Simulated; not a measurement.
CH9GaN2: results and run times by method

CH9GaN2 (SMILES N[CH2][GaH2-][NH3+]) has 13 atoms, and is taken here as neutral and with spin multiplicity 1. A run at the r²SCAN-D4/def2-SVP level (119 basis functions) needed 5.4 s, on 2 threads of an AMD EPYC (Zen 3). Every run below took under ten seconds.

Neighbour distances include: Ga–N 2.11 Å, Ga–C 2.04 Å, C–N 1.49 Å, Ga–H 1.55 to 1.56 Å. Single points, computed with an electronic-structure code. Each run used 2 threads of an AMD EPYC (Zen 3).

Method     Basis                     Energy (hartree)  Wall time  Notes
r²SCAN-D4  def2-SVP (119 functions)  −2077.42242       5.4 s      no search from other starts
HF         STO-3G (42 functions)     −2051.00399       1.1 s

No ratio is drawn from the two times, since the runs differ in settings.

The r²SCAN-D4/def2-SVP run was launched with:
    dft run input.yaml --threads 2 --pin off --max-ram 4350MiB --events-out events.jsonl --progress --plain --runs-dir runs

Each time is the wall time of a single run on a host shared with other jobs, which makes it rough. The times of the program are those of a development build of December 2026. Unless noted, its times include a search for a lower state from other starts. The results hold for the settings shown, and need not be converged.
